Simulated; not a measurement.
# What PBE and PBE0 cost for C3H6BCl3O

C3H6BCl3O has 14 atoms, and is taken here as neutral and with spin multiplicity 3, which need not be its ground state. A run at the PBE0-D4/def2-TZVP level (302 basis functions) needed 14 s, on one NVIDIA H100 GPU and 2 threads of an AMD EPYC 7R13 (Zen 3). Every run below took under a minute.

Neighbour distances include: B–Cl 1.81 to 1.85 Å, C–O 1.25 Å, B–O 1.59 Å, C–C 1.48 to 1.49 Å. Single points, computed with an electronic-structure code. Settings: def2-TZVP (302 functions); unrestricted; no search from other starts. Hardware for each run: one NVIDIA H100 GPU and 2 threads of an AMD EPYC 7R13 (Zen 3).
- PBE-D4 (started from an earlier run): 14 s; energy −1597.89311 hartree
- r²SCAN-D4 (started from an earlier run): 15 s; energy −1598.50957 hartree
- PBE0-D4: 14 s; energy −1598.00731 hartree

No ratio to PBE-D4 is drawn for r²SCAN-D4 or PBE0-D4, because of different settings or a start from an earlier run.

The PBE0-D4 run was launched with `dft run in.yaml --threads 2 --pin off --events-out ev --progress --plain --max-ram 32768MiB --backend cuda --devices 0, --max-vram 18GiB`.

Each time is the wall time of a single run on a host shared with other jobs, which makes it rough. Other jobs may have used the GPU too. The times of the program are those of a development build of December 2026. Results belong to these settings; their convergence is not shown here.
